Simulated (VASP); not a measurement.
# What r²SCAN and PBE0 cost for CO

The system is a periodic cell of composition CO. A run at the PBE0 level (2 atoms, 1×1×1 k mesh) needed 5.1 min in VASP, with 1 MPI rank on an Intel Xeon (Emerald Rapids). Every run below took under ten minutes.

Cell: 2 atoms, edges of 10.000 Å, angles of 90°. Single point with forces and stress, computed with VASP 6.6.1. Settings: plane waves to 520 eV with PAW (C, O); a 1×1×1 k mesh; no spin polarisation. PBE0 took 5.1 min with 1 MPI rank on an Intel Xeon (Emerald Rapids). Result: gap 9.97 eV, largest force 0.183 eV/Å.

The time of PBE0 includes a first step with PBE, which took 1.7 min.

Another structure of this composition: 2 atoms, edges of 9.000, 9.270 and 9.540 Å, angles of 90°. Single point with forces, stress and fields on a grid, run with VASP 6.6.1. Settings: plane waves to 580 eV with PAW (C, O); a 1×1×1 k mesh; no spin polarisation. r²SCAN took 3.2 min with 1 MPI rank on an AMD EPYC (Zen 5). Result: gap 7.71 eV, largest force 0.660 eV/Å.

The forces show that the atoms are well away from equilibrium. The time of r²SCAN includes a first step with PBE, which took 40 s.

Each step of the PBE0 run was launched with `mpirun -np 1 vasp_gam > vasp.out`.

Each time is the wall time of a single run on a shared host, where other jobs can slow it. Gaps lie between the cell's highest filled and lowest empty level on the k mesh. Results belong to these settings; their convergence is not shown here.
